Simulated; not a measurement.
Timings for SiHF2: PBE, CCSD(T) and more

SiHF2 has 4 atoms, and is taken here with a charge of +1 and with spin multiplicity 1. A run at the CCSD(T)/def2-TZVPP level (118 basis functions) needed 7.0 s, on 2 threads of an Arm Neoverse V1. Every run below took under ten seconds.

Neighbour distances: Si–F 1.55 Å, F–H 0.94 Å. No bond of normal length joins SiF and HF, which come within 2.11 Å. Single points, computed with an electronic-structure code. Settings: def2-TZVPP (118 functions). Each run used 2 threads of an Arm Neoverse V1.

Method     Energy (hartree)  Correlation energy (hartree)  HOMO–LUMO gap (eV)  Wall time  Notes
PBE-D4     −489.27927        –                             –                   0.70 s
r²SCAN-D4  −489.49763        –                             –                   1.6 s
B3LYP-D4   −489.63798        –                             –                   0.90 s
PBE0-D4    −489.29871        –                             7.23                0.85 s
ωB97M-V    −489.55684        –                             –                   2.9 s
CCSD(T)    −488.87445        −0.62329                      –                   7.0 s      7 frozen orbitals

On like hardware and at like settings, ωB97M-V took about 1.8 times as long as r²SCAN-D4, and CCSD(T) about 4.4 times. No ratio to r²SCAN-D4 is drawn for B3LYP-D4 or PBE0-D4, because of a very short run.

The CCSD(T) run was launched with:
    dft run in.yaml --threads 2 --pin off --events-out ev --progress --plain --max-ram 4352MiB

Times are wall-clock times, each measured once on a host shared with other jobs, which makes it rough. The program was a development build of December 2026, and later builds may differ in speed. Unless noted, its times include a search for a lower state from other starts. The results hold for the settings shown, and need not be converged.
